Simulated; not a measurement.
The cost of calculations on H2Br2

H2Br2 (SMILES BrBr.[H][H]) has 4 atoms, and is taken here as neutral and with spin multiplicity 1. A run at the CCSD(T)/def2-TZVPPD level (148 basis functions) finished in 25 s, on 2 threads of an Intel Xeon Platinum 8488C (Sapphire Rapids).

Neighbour distances: Br–Br 2.28 Å, H–H 0.75 Å. No bond of normal length joins H2 and Br2, which come within 3.28 Å. Single points, run with an electronic-structure code. Each one ran with 2 threads of an Intel Xeon Platinum 8488C (Sapphire Rapids).

Method     Basis                        Energy (hartree)  Correlation energy (hartree)  HOMO–LUMO gap (eV)  Wall time  Notes
BLYP-D4    def2-TZVPPD (148 functions)  −5149.53332       –                             –                   1.4 s
PBE-D4     def2-TZVPPD (148 functions)  −5148.70273       –                             –                   1.2 s
B97M-V     def2-TZVPPD (148 functions)  −5148.54891       –                             –                   6.5 s
r²SCAN-D4  def2-TZVPPD (148 functions)  −5149.44287       –                             –                   2.7 s
HF         STO-3G (38 functions)        −5090.44409       –                             –                   0.15 s
HSE06-D4   def2-TZVPPD (148 functions)  −5148.88722       –                             –                   2.4 s
PBE0-D4    def2-TZVPPD (148 functions)  −5148.87864       –                             4.57                2.6 s
ωB97M-V    def2-TZVPPD (148 functions)  −5149.17748       –                             –                   5.5 s
B2PLYP     def2-TZVPPD (148 functions)  −5148.70743       –                             –                   4.4 s      18 frozen orbitals
MP2        def2-QZVPPD (262 functions)  −5147.27309       −1.21906                      –                   9.0 s      18 frozen orbitals
CCSD(T)    def2-TZVPPD (148 functions)  −5146.57652       −0.62190                      –                   25 s       18 frozen orbitals

With matching settings and hardware, ωB97M-V/def2-TZVPPD took about 4.4 times as long as PBE-D4/def2-TZVPPD, B2PLYP/def2-TZVPPD about 3.5 times and CCSD(T)/def2-TZVPPD about 20 times. No ratio to PBE-D4/def2-TZVPPD is drawn for MP2/def2-QZVPPD, since the runs differ in settings.

The CCSD(T)/def2-TZVPPD run was launched with:
    dft run in.yaml --threads 2 --pin off --events-out ev --progress --plain --max-ram 5222MiB

Times are wall-clock times, each measured once on a host shared with other jobs, which makes it rough. The times of the program are those of a development build of December 2026. Unless noted, its times include a search for a lower state from other starts. Results belong to these settings; their convergence is not shown here.
